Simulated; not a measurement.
# The cost of calculations on MgAl15N16H

The system is a supercell of composition MgAl15N16H with a charge of +1 per cell. A run at the HSE06 level (33 atoms, 1×1×1 shifted k mesh) took 36 s, on 8 threads of an Arm Neoverse V2, building on an earlier run.

Cell: 33 atoms, edges of 6.260, 6.260 and 10.035 Å, angles of 90°, 90° and 120°, 10.32 Å³ per atom. Single points with forces, run with an electronic-structure code. Settings: a 1×1×1 shifted k mesh; spin-polarised; total moment held. Each one ran with 8 threads of an Arm Neoverse V2.
- PBE (plane waves to 550 eV with PAW (an earlier set)): 5.2 s; gap 0.29 eV, largest force 0.010 eV/Å, net moment 1.00 μB
- r²SCAN (plane waves to 500 eV with PAW (an earlier set)): 8.1 s; gap 0.43 eV, largest force 0.428 eV/Å, net moment 1.00 μB
- HSE06 (plane waves to 420 eV with PAW (an earlier set); started from an earlier run; also populations, field gradients and analysis of states): 36 s; gap 1.12 eV, largest force 0.573 eV/Å, net moment 1.00 μB

No ratio to PBE is drawn for r²SCAN or HSE06, since the runs differ in settings. At one k point in this cell, the results of HSE06 may be off.

The HSE06 run was launched with `dft run input.yaml --threads 8 --pin off --max-ram 19783MiB --backend cpu --events-out ev --progress --plain --runs-dir out`.

Times are wall-clock times, each measured once on a shared host, where other jobs can slow it. The program was a development build of December 2026, and later builds may differ in speed. With spin, its times can include a search for a lower state. Gaps lie between the cell's highest filled and lowest empty level on the k mesh. The 1×1×1 mesh is coarse, and a denser one would cost more. Results belong to these settings; their convergence is not shown here.
